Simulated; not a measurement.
# CH4Sn at 2 levels of theory: results, times and hardware

CH4Sn has 6 atoms, and is taken here with a charge of −1 and with spin multiplicity 2. A run at the r²SCAN-D4/def2-SVPD level (84 basis functions) finished in 2.5 s, on 1 thread of an Intel Xeon Platinum 8488C (Sapphire Rapids). Every run below took under ten seconds.

Neighbour distances: Sn–C 1.99 Å, C–H 1.09 Å. No bond of normal length joins CHSn, H, H and H, which come within 0.79 Å. Single points, run with an electronic-structure code. Settings: unrestricted. Hardware for each run: 1 thread of an Intel Xeon Platinum 8488C (Sapphire Rapids).

| Method | Basis | Energy (hartree) | Wall time | Notes |
| --- | --- | --- | --- | --- |
| r²SCAN-D4 | def2-SVPD (84 functions) | −254.68341 | 2.5 s | no search from other starts; core potential |
| HF | STO-3G (36 functions) | −6002.63156 | 1.0 s |  |

No ratio is drawn from the two times, since the runs differ in settings. ⟨S²⟩ of the unrestricted determinant reaches 1.72, against 0.75 for a pure spin state.

The r²SCAN-D4/def2-SVPD run was launched with `dft run input.yaml --threads 1 --pin off --max-ram 2610MiB --events-out events.jsonl --progress --plain --runs-dir runs`.

Each time is the wall time of a single run on a host shared with other jobs, which makes it rough. The times of the program are those of a development build of December 2026. Unless noted, its times include a search for a lower state from other starts. The results hold for the settings shown, and need not be converged.
